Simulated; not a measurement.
# Si3H6O: results and run times by method

Si3H6O (SMILES O=[Si]([SiH3])[SiH3]) has 10 atoms, and is taken here as neutral and with spin multiplicity 1. A run at the r²SCAN-D4/def2-SVP level (98 basis functions) took 3.9 s, on 2 threads of an AMD EPYC (Zen 3).

Neighbour distances: Si–Si 2.32 Å, Si–O 1.51 Å, Si–H 1.46 to 1.47 Å. Single points, computed with an electronic-structure code. Each run used 2 threads of an AMD EPYC (Zen 3).
- r²SCAN-D4 (def2-SVP, 98 functions; no search from other starts): 3.9 s; energy −946.82951 hartree
- HF (STO-3G, 38 functions): 0.58 s; energy −934.09373 hartree

No ratio is drawn from the two times, since the runs differ in settings.

The r²SCAN-D4/def2-SVP run was launched with `dft run input.yaml --threads 2 --pin off --max-ram 4350MiB --events-out events.jsonl --progress --plain --runs-dir runs`.

Times are wall-clock times, each measured once on a host shared with other jobs, which makes it rough. The times of the program are those of a development build of December 2026. Unless noted, its times include a search for a lower state from other starts. Results belong to these settings; their convergence is not shown here.
